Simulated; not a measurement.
How long does r²SCAN take for BSiN2H3?

BSiN2H3 (SMILES N=B[SiH]=N) has 7 atoms, and is taken here as neutral and with spin multiplicity 1. A run at the r²SCAN-D4/def2-SVP level (75 basis functions) finished in 5.8 s, on 1 thread of an Intel Xeon at 2.5 GHz (Skylake/Cascade Lake).

Neighbour distances include: Si–N 1.62 Å, B–Si 1.93 Å, B–N 1.24 Å, Si–H 1.47 Å. Single points, run with an electronic-structure code. Each one ran with 1 thread of an Intel Xeon at 2.5 GHz (Skylake/Cascade Lake).

Method     Basis                    Energy (hartree)  Wall time  Notes
r²SCAN-D4  def2-SVP (75 functions)  −425.32003        5.8 s      no search from other starts
HF         STO-3G (27 functions)    −419.10938        0.93 s

No cost ratio is given, since the runs differ in settings. A busy host probably lengthened the run of r²SCAN-D4/def2-SVP.

The r²SCAN-D4/def2-SVP run was launched with:
    dft run input.yaml --threads 1 --pin off --max-ram 2610MiB --events-out events.jsonl --progress --plain --runs-dir runs

Times are wall-clock times, each measured once on a shared host, where other jobs can slow it. The program was a development build of December 2026, and later builds may differ in speed. Unless noted, its times include a search for a lower state from other starts. Results belong to these settings; their convergence is not shown here.
